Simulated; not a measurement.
Al2H2F4: results and run times by method

Al2H2F4 has 8 atoms, and is taken here as neutral and with spin multiplicity 1. A run at the CCSD(T)/def2-SVP level (102 basis functions) needed 7.2 s, on 2 threads of an Arm Neoverse V2. Every run below took under ten seconds.

Neighbour distances: Al–Al 2.68 Å, Al–F 1.65 to 1.83 Å, Al–H 1.56 to 1.77 Å. Single points, computed with an electronic-structure code. Each run used 2 threads of an Arm Neoverse V2.

Method   Basis                       Energy (hartree)  Correlation energy (hartree)  Wall time  Notes
MP2      def2-TZVPP (236 functions)  −884.47898        −1.17154                      4.2 s      14 frozen orbitals
CCSD(T)  def2-SVP (102 functions)    −883.53625        −0.91505                      7.2 s      14 frozen orbitals

No ratio is drawn from the two times, since the runs differ in settings.

The CCSD(T)/def2-SVP run was launched with:
    dft run input.yaml --threads 2 --pin off --max-ram 5220MiB --events-out events.jsonl --progress --plain --runs-dir runs

Each time is the wall time of a single run on a shared host, where other jobs can slow it. The times of the program are those of a development build of December 2026. Unless noted, its times include a search for a lower state from other starts. The results hold for the settings shown, and need not be converged.
